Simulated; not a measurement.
# GaSi2H4OF at 4 levels of theory: results, times and hardware

GaSi2H4OF has 9 atoms, and is taken here as neutral and with spin multiplicity 1. A run at the CCSD(T)/def2-SVP level (116 basis functions) finished in 11 s, on 2 threads of an Intel Xeon 6975P-C (Granite Rapids). Every run below took under a minute.

Neighbour distances include: Ga–O 1.82 Å, Si–Si 2.34 Å, Si–F 1.63 Å, Si–O 1.64 Å. Single points, run with an electronic-structure code. Hardware for each run: 2 threads of an Intel Xeon 6975P-C (Granite Rapids).

| Method | Basis | Energy (hartree) | Correlation energy (hartree) | HOMO–LUMO gap (eV) | Dipole (D) | Wall time | Notes |
| --- | --- | --- | --- | --- | --- | --- | --- |
| PBE0 | def2-TZVPD (256 functions) | −2680.88579 | – | 6.19 | 2.32 | 10 s | also forces |
| MP2 | def2-TZVPP (250 functions) | −2678.93627 | −0.92535 | – | – | 5.1 s | 21 frozen orbitals |
| CCSD(T) | def2-SVP (116 functions) | −2678.12720 | −0.80487 | – | – | 11 s | 21 frozen orbitals |

No ratio to PBE0/def2-TZVPD is drawn for MP2/def2-TZVPP or CCSD(T)/def2-SVP, since the runs differ in settings.

Another geometry was used too. Neighbour distances include: Ga–O 1.81 Å, Si–Si 2.29 Å, Si–F 1.62 Å, Si–O 1.62 Å. Single point, computed with an electronic-structure code. Settings: def2-SVP (116 functions); no search from other starts. r²SCAN-D4 took 1.4 s on 2 threads of an Intel Xeon 6975P-C (Granite Rapids). Result: energy −2680.73780 hartree, HOMO–LUMO gap 5.04 eV.

The CCSD(T)/def2-SVP run was launched with `dft run input.yaml --threads 2 --pin off --max-ram 4350MiB --events-out events.jsonl --progress --plain --runs-dir runs`.

Each time is the wall time of a single run on a shared host, where other jobs can slow it. The program was a development build of December 2026, and later builds may differ in speed. Unless noted, its times include a search for a lower state from other starts. Results belong to these settings; their convergence is not shown here.
